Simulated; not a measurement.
# C3H7ClOSi: results and run times by method

C3H7ClOSi (SMILES [SiH3]C1OCC1Cl) has 13 atoms, and is taken here as neutral and with spin multiplicity 1. A run at the CCSD(T)/def2-SVP level (127 basis functions) finished in 34 s, on 2 threads of an Intel Xeon at 2.5 GHz (Skylake/Cascade Lake). Every run below took under a minute.

Neighbour distances include: C–Cl 1.78 Å, Si–C 1.91 Å, C–O 1.42 to 1.44 Å, C–C 1.53 Å. Single points, computed with an electronic-structure code. Each one ran with 2 threads of an Intel Xeon at 2.5 GHz (Skylake/Cascade Lake).
- MP2 (def2-TZVPP, 306 functions; 14 frozen orbitals): 26 s; energy −942.06441 hartree, correlation energy −1.04951 hartree
- CCSD(T) (def2-SVP, 127 functions; 14 frozen orbitals): 34 s; energy −941.45168 hartree, correlation energy −0.91890 hartree

No cost ratio is given, since the runs differ in settings.

Another geometry was used too. Neighbour distances include: C–Cl 1.77 Å, Si–C 1.91 Å, C–O 1.42 to 1.45 Å, C–C 1.52 Å. Single point, run with an electronic-structure code. Settings: def2-SVP (127 functions); no search from other starts. r²SCAN-D4 took 4.8 s on 2 threads of an Intel Xeon at 2.5 GHz (Skylake/Cascade Lake). Result: energy −942.84399 hartree, HOMO–LUMO gap 5.86 eV.

The CCSD(T)/def2-SVP run was launched with `dft run input.yaml --threads 2 --pin off --max-ram 5220MiB --events-out events.jsonl --progress --plain --runs-dir runs`.

Times are wall-clock times, each measured once on a shared host, where other jobs can slow it. The times of the program are those of a development build of December 2026. Unless noted, its times include a search for a lower state from other starts. Results belong to these settings; their convergence is not shown here.
